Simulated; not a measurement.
# C4H8AlBCl2: results and run times by method

C4H8AlBCl2 has 16 atoms, and is taken here as neutral and with spin multiplicity 1. A run at the CCSD(T)/def2-SVP level (164 basis functions) finished in 24 s, on 4 threads of an Intel Xeon Platinum 8488C (Sapphire Rapids). Every run below took under a minute.

Neighbour distances include: Al–Cl 2.57 Å, B–Cl 1.75 to 1.86 Å, Al–C 2.07 Å, Al–B 2.45 Å. Single points, computed with an electronic-structure code. Each one ran with 4 threads of an Intel Xeon Platinum 8488C (Sapphire Rapids).

| Method | Basis | Energy (hartree) | Correlation energy (hartree) | Wall time | Notes |
| --- | --- | --- | --- | --- | --- |
| MP2 | def2-TZVPP (393 functions) | −1343.10929 | −1.24272 | 11 s | 20 frozen orbitals |
| CCSD(T) | def2-SVP (164 functions) | −1342.37421 | −1.09352 | 24 s | 20 frozen orbitals |

No ratio is drawn from the two times, since the runs differ in settings.

Another geometry was used too. Neighbour distances include: Al–Cl 2.23 Å, B–Cl 1.71 to 1.84 Å, Al–C 2.15 Å, Al–B 2.52 Å. Single point, computed with an electronic-structure code. Settings: def2-SVP (164 functions); no search from other starts. r²SCAN-D4 took 1.6 s on 4 threads of an Intel Xeon Platinum 8488C (Sapphire Rapids). Result: energy −1344.27118 hartree.

The CCSD(T)/def2-SVP run was launched with `dft run input.yaml --threads 4 --pin off --max-ram 7830MiB --events-out events.jsonl --progress --plain --runs-dir runs`.

Times are wall-clock times, each measured once on a host shared with other jobs, which makes it rough. The program was a development build of December 2026, and later builds may differ in speed. Unless noted, its times include a search for a lower state from other starts. Results belong to these settings; their convergence is not shown here.
